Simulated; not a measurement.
# Timings for Si32C30Sb: r²SCAN and HSE06

The system is a supercell of composition Si32C30Sb. A run at the HSE06 level (63 atoms, 1×1×1 shifted k mesh) needed 4.2 min, on 7 threads of an Arm Neoverse V2.

Cell: 63 atoms, edges of 8.714 Å, angles of 90°, 10.50 Å³ per atom. Single points with forces, populations and analysis of states, run with an electronic-structure code. Settings: a 1×1×1 shifted k mesh; spin-polarised; symmetry off. Each one ran with 7 threads of an Arm Neoverse V2.

| Method | Basis | Gap (eV) | Largest force (eV/Å) | Net moment (μB) | Wall time |
| --- | --- | --- | --- | --- | --- |
| r²SCAN | PAW, 500 eV | 0.29 | 0.242 | 1.00 | 56 s |
| HSE06 | PAW, 420 eV | – | 0.209 | – | 4.2 min |

No cost ratio is given, since the runs differ in settings. At one k point in this cell, the results of HSE06 may be off.

The HSE06 run was launched with `dft run in.yaml --threads 7 --pin off --max-ram 13300MiB --runs-dir r --events-out ev --progress --plain`.

Times are wall-clock times, each measured once on a shared host, where other jobs can slow it. The program was a development build of December 2026, and later builds may differ in speed. With spin, its times can include a search for a lower state. Gaps lie between the cell's highest filled and lowest empty level on the k mesh. The 1×1×1 mesh is coarse, and a denser one would cost more. The results hold for the settings shown, and need not be converged.
